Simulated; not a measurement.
The cost of calculations on B23SnO36

The system is a supercell of composition B23SnO36 with a charge of −1 per cell. A run at the HSE06 level (60 atoms, 1×1×1 shifted k mesh) finished in 50 s, on 8 threads of an Arm Neoverse V2, building on an earlier run. Every run below took under a minute.

Cell: 60 atoms, edges of 11.257, 11.257 and 9.429 Å, angles of 131.3°, 131.3° and 84°, 9.13 Å³ per atom. Single points with forces, run with an electronic-structure code. Settings: no spin polarisation. Each run used 8 threads of an Arm Neoverse V2.

Method  Basis                         k mesh         Gap (eV)  Largest force (eV/Å)  Wall time  Notes
PBEsol  PAW (an earlier set), 420 eV  2×2×2 shifted  4.03      0.080                 15 s       started from an earlier run; also populations and analysis of states
r²SCAN  PAW (an earlier set), 500 eV  1×1×1 shifted  4.69      0.273                 8.6 s
HSE06   PAW (an earlier set), 420 eV  1×1×1 shifted  5.48      0.420                 50 s       started from an earlier run; also populations and analysis of states

No ratio to PBEsol is drawn for r²SCAN or HSE06, since the runs differ in settings.

The HSE06 run was launched with:
    dft run input.yaml --threads 8 --pin off --max-ram 19783MiB --backend cpu --events-out ev --progress --plain --runs-dir out

Times are wall-clock times, each measured once on a host shared with other jobs, which makes it rough. The times of the program are those of a development build of December 2026. Gaps lie between the cell's highest filled and lowest empty level on the k mesh. The 1×1×1 and 2×2×2 meshes are coarse, and a denser one would cost more. Results belong to these settings; their convergence is not shown here.
